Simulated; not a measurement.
# CH3AlOSi: results and run times by method

CH3AlOSi has 7 atoms, and is taken here as neutral and with spin multiplicity 1. A run at the B3LYP-D4/def2-TZVPP level (188 basis functions) finished in 3.3 s, on 2 threads of an Arm Neoverse V2. Every run below took under a minute.

Neighbour distances include: Si–O 1.60 Å, Al–O 1.70 Å, Al–C 1.83 Å, Si–H 1.49 Å. Single points, computed with an electronic-structure code. Settings: def2-TZVPP (188 functions). Each one ran with 2 threads of an Arm Neoverse V2.
- PBE-D4: 4.9 s; energy −646.58000 hartree
- r²SCAN-D4: 11 s; energy −646.87004 hartree
- B3LYP-D4: 3.3 s; energy −647.03397 hartree
- PBE0-D4: 2.9 s; energy −646.60138 hartree, HOMO–LUMO gap 1.09 eV
- ωB97M-V: 16 s; energy −646.86401 hartree

At the same numerical settings on the same kind of machine, r²SCAN-D4 took about 2.2 times as long as PBE-D4, and ωB97M-V about 3.3 times.

The B3LYP-D4 run was launched with `dft run in.yaml --threads 2 --pin off --events-out ev --progress --plain --max-ram 4352MiB`.

Each time is the wall time of a single run on a host shared with other jobs, which makes it rough. The times of the program are those of a development build of December 2026. Unless noted, its times include a search for a lower state from other starts. Results belong to these settings; their convergence is not shown here.
